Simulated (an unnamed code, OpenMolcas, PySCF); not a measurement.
BH3O at 17 levels of theory: results, times and hardware

BH3O has 5 atoms, and is taken here with a charge of +1 and with spin multiplicity 2. A run at the CCSD(T)/def2-TZVPP level (104 basis functions) took 17 s in the unnamed code, on one NVIDIA H100 GPU and 2 threads of an AMD EPYC 7R13 (Zen 3).

Neighbour distances: B–O 1.33 Å, O–H 0.96 Å, B–H 1.17 to 1.18 Å. Single points, run with the unnamed code. Settings: STO-3G (13 functions); unrestricted. Hardware for each run: 1 thread of an Arm Neoverse V1.

Method    Energy (hartree)  Correlation energy (hartree)  Wall time  Notes
PBE       −100.04461        –                             1.1 s
revPBE    −100.14914        –                             1.3 s
r²SCAN    −100.12284        –                             2.6 s
HF        −99.63597         –                             0.10 s
B3LYP     −100.16683        –                             1.4 s
HSE06     −100.05063        –                             1.8 s
ωB97M-V   −100.14785        –                             17 s
B2PLYP    −100.01683        –                             2.0 s      2 frozen orbitals
MP2       −99.70417         −0.06820                      0.12 s     2 frozen orbitals
RPA@PBE   −99.81673         −0.21198                      1.8 s      2 frozen orbitals
CCSD(T)   −99.74251         −0.10654                      0.22 s     2 frozen orbitals
CCSDT     −99.74455         −0.10858                      0.60 s     2 frozen orbitals
CCSDT(Q)  −99.74468         −0.10871                      0.76 s     2 frozen orbitals
CCSDTQ    −99.74452         −0.10855                      20 s       2 frozen orbitals
full CI   −99.74452         –                             1.9 s      2 frozen orbitals

No ratio to PBE is drawn for the higher levels, because of different settings or searches for a lower state. CCSDTQ lies 2.01 millihartree below CCSD(T). The T1 diagnostic reaches 0.073, so coupled cluster is less dependable here than usual.

The geometry is the same as above. Single points, computed with PySCF 2.14.0. Settings: STO-6G (13 functions); unrestricted. Each one ran with 1 thread of an Arm Neoverse V2.

Method   Energy (hartree)  Correlation energy (hartree)  Notes
PBE      −101.01642        –
r²SCAN   −101.09749        –
PBE0     −101.02433        –
B2PLYP   −100.98731        –                             2 frozen orbitals
MP2      −100.66841        −0.06826                      2 frozen orbitals
CISD     −100.69690        −0.09675                      2 frozen orbitals
CCSD(T)  −100.70703        −0.10687                      2 frozen orbitals
CCSDT    −100.70910        −0.10894                      2 frozen orbitals

CCSDT lies 2.07 millihartree below CCSD(T). The T1 diagnostic reaches 0.074, so coupled cluster is less dependable here than usual.

The geometry is the same as above. Single points, run with OpenMolcas 26.06. Settings: STO-3G (13 functions). Hardware for each run: 1 thread of an Arm Neoverse V1.

Method   Energy (hartree)  Notes
PBE      −100.04461        unrestricted
r²SCAN   −100.12284        unrestricted
HF       −99.63597         unrestricted
PBE0     −100.05554        unrestricted
CCSD(T)  −99.74248         2 frozen orbitals; restricted open-shell

Another geometry was used too. Neighbour distances: B–O 1.35 Å, O–H 0.96 Å, B–H 1.20 Å. Single points, run with the unnamed code. Settings: unrestricted.

Method   Basis                       Energy (hartree)  Correlation energy (hartree)  Wall time  Hardware                                            Notes
PBE      cc-pVDZ (43 functions)      −101.35946        –                             1.9 s      1 thread, Arm Neoverse V1
CCSD(T)  def2-TZVPP (104 functions)  −101.30890        −0.36294                      17 s       1 × NVIDIA H100 + 2 threads, AMD EPYC 7R13 (Zen 3)  2 frozen orbitals

No ratio is drawn from the two times, since the runs differ in hardware and settings.

The CCSD(T)/def2-TZVPP run was launched with:
    dft run in.yaml --threads 2 --pin off --events-out ev --progress --plain --max-ram 24576MiB --backend cuda --devices 0, --max-vram 18GiB

Times are wall-clock times, each measured once on a shared host, where other jobs can slow it. Other jobs may have used the GPU too. The unnamed code was a development build of December 2026, and later builds may differ in speed. Unless noted, its times include a search for a lower state from other starts. Results belong to these settings; their convergence is not shown here.
